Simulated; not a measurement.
# The cost of calculations on C3H8Sn

C3H8Sn has 12 atoms, and is taken here as neutral and with spin multiplicity 3, which need not be its ground state. A run at the PBE0-D4/def2-TZVP level (191 basis functions) finished in 19 s, on 4 threads of an Intel Xeon at 2.5 GHz. Every run below took under a minute.

Neighbour distances: Sn–C 2.16 to 2.17 Å, C–C 1.35 Å, Sn–H 1.73 to 1.74 Å, C–H 1.10 to 1.11 Å. Single points, computed with an electronic-structure code. Settings: def2-TZVP (191 functions); unrestricted; no search from other starts; core potential. Each run used 4 threads of an Intel Xeon at 2.5 GHz.

| Method | Energy (hartree) | Wall time | Notes |
| --- | --- | --- | --- |
| PBE-D4 | −333.09762 | 10 s | started from an earlier run |
| r²SCAN-D4 | −333.28206 | 17 s | started from an earlier run |
| PBE0-D4 | −333.13300 | 19 s |  |

No ratio to PBE-D4 is drawn for r²SCAN-D4 or PBE0-D4, because of different settings or a start from an earlier run.

The PBE0-D4 run was launched with `dft run in.yaml --threads 4 --pin off --events-out ev --progress --plain --max-ram 3916MiB`.

Each time is the wall time of a single run on a shared host, where other jobs can slow it. The times of the program are those of a development build of December 2026. The results hold for the settings shown, and need not be converged.
